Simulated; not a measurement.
# C6H5F3Sn: results and run times by method

C6H5F3Sn has 15 atoms, and is taken here with a charge of +1 and with spin multiplicity 2. A run at the MP2/def2-QZVPP level (745 basis functions) took 71 s, on one NVIDIA H100 GPU and 5 threads of an AMD EPYC 7R13 (Zen 3).

Neighbour distances: Sn–F 1.90 Å, Sn–C 2.09 Å, C–C 1.39 Å, C–H 1.08 Å. Single points, computed with an electronic-structure code. Settings: unrestricted; core potential. Each one ran with one NVIDIA H100 GPU and 5 threads of an AMD EPYC 7R13 (Zen 3).

| Method | Basis | Energy (hartree) | Correlation energy (hartree) | Wall time | Notes |
| --- | --- | --- | --- | --- | --- |
| PBE-D4 | def2-TZVPP (399 functions) | −744.86113 | – | 2.1 min |  |
| r²SCAN-D4 | def2-TZVPP (399 functions) | −745.26248 | – | 47 s |  |
| B3LYP-D4 | def2-TZVPP (399 functions) | −745.52871 | – | 2.9 min |  |
| PBE0-D4 | def2-TZVPP (399 functions) | −744.88121 | – | 29 s |  |
| ωB97M-V | def2-TZVPP (399 functions) | −745.22216 | – | 50 s |  |
| B2PLYP | def2-TZVPP (399 functions) | −744.86238 | – | 43 s | 13 frozen orbitals |
| MP2 | def2-TZVPP (399 functions) | −743.71912 | −1.93543 | 33 s | 13 frozen orbitals |
| MP2 | def2-QZVPP (745 functions) | −744.09200 | −2.27955 | 71 s | 13 frozen orbitals |

No ratio to PBE-D4/def2-TZVPP is drawn for the higher levels, because of different settings or searches for a lower state. A busy host probably lengthened the runs of PBE0-D4/def2-TZVPP and B2PLYP/def2-TZVPP.

The MP2/def2-QZVPP run was launched with `dft run in.yaml --threads 5 --pin off --events-out ev --progress --plain --max-ram 66560MiB --backend cuda --devices 0, --max-vram 37GiB`.

Times are wall-clock times, each measured once on a shared host, where other jobs can slow it. Other jobs may have used the GPU too. The times of the program are those of a development build of December 2026. Unless noted, its times include a search for a lower state from other starts. Results belong to these settings; their convergence is not shown here.
